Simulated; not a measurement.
# AsHS at 10 levels of theory: results, times and hardware

AsHS has 3 atoms, and is taken here with a charge of +1 and with spin multiplicity 2. A run at the CCSD(T)/def2-QZVPP level (189 basis functions) needed 7.1 min, on 1 thread of an Arm Neoverse V2. Every run below took under ten minutes.

Neighbour distances: As–S 2.10 Å, S–H 1.36 Å. Single points, run with an electronic-structure code.

| Method | Basis | Energy (hartree) | Correlation energy (hartree) | Wall time | Hardware | Notes |
| --- | --- | --- | --- | --- | --- | --- |
| BLYP | def2-QZVPP (189 functions) | −2634.48541 | – | 11 s | 1 thread, Arm Neoverse V2 | unrestricted |
| PBE | def2-QZVPP (189 functions) | −2633.92089 | – | 10 s | 1 thread, Arm Neoverse V2 | unrestricted |
| B97M-V | def2-QZVPP (189 functions) | −2633.89971 | – | 52 s | 1 thread, Arm Neoverse V2 | unrestricted |
| r²SCAN | def2-QZVPP (189 functions) | −2634.38073 | – | 25 s | 1 thread, Arm Neoverse V2 | unrestricted |
| HF | def2-QZVPP (189 functions) | −2632.09634 | – | 23 s | 1 thread, Arm Neoverse V2 | unrestricted |
| B3LYP | def2-QZVPP (189 functions) | −2634.48111 | – | 9.5 s | 1 thread, Arm Neoverse V2 | unrestricted |
| PBE0 | def2-QZVPP (189 functions) | −2634.00652 | – | 11 s | 1 thread, Arm Neoverse V2 | unrestricted |
| ωB97M-V | def2-QZVPP (189 functions) | −2634.26855 | – | 34 s | 1 thread, Arm Neoverse V2 | unrestricted |
| B2PLYP | def2-QZVPP (189 functions) | −2633.88630 | – | 22 s | 1 thread, Arm Neoverse V2 | 19 frozen orbitals; unrestricted |
| CCSD(T) | def2-TZVPP (104 functions) | −2632.34921 | −0.31606 | 6.0 s | 1 × NVIDIA H100 + 2 threads, AMD EPYC 7R13 (Zen 3) | 19 frozen orbitals; restricted open-shell |
| CCSD(T) | def2-QZVPP (189 functions) | −2632.42559 | −0.33577 | 7.1 min | 1 thread, Arm Neoverse V2 | 19 frozen orbitals; restricted open-shell |

No ratio to PBE/def2-QZVPP is drawn for the higher levels, because of different hardware or settings or searches for a lower state. ⟨S²⟩ of the unrestricted determinant reaches 0.97, against 0.75 for a pure spin state.

The CCSD(T)/def2-QZVPP run was launched with `dft run in.yaml --threads 1 --pin off --events-out ev --progress --plain --max-ram 2393MiB`.

Times are wall-clock times, each measured once on a host shared with other jobs, which makes it rough. Other jobs may have used the GPU too. The program was a development build of December 2026, and later builds may differ in speed. Unless noted, its times include a search for a lower state from other starts. Results belong to these settings; their convergence is not shown here.
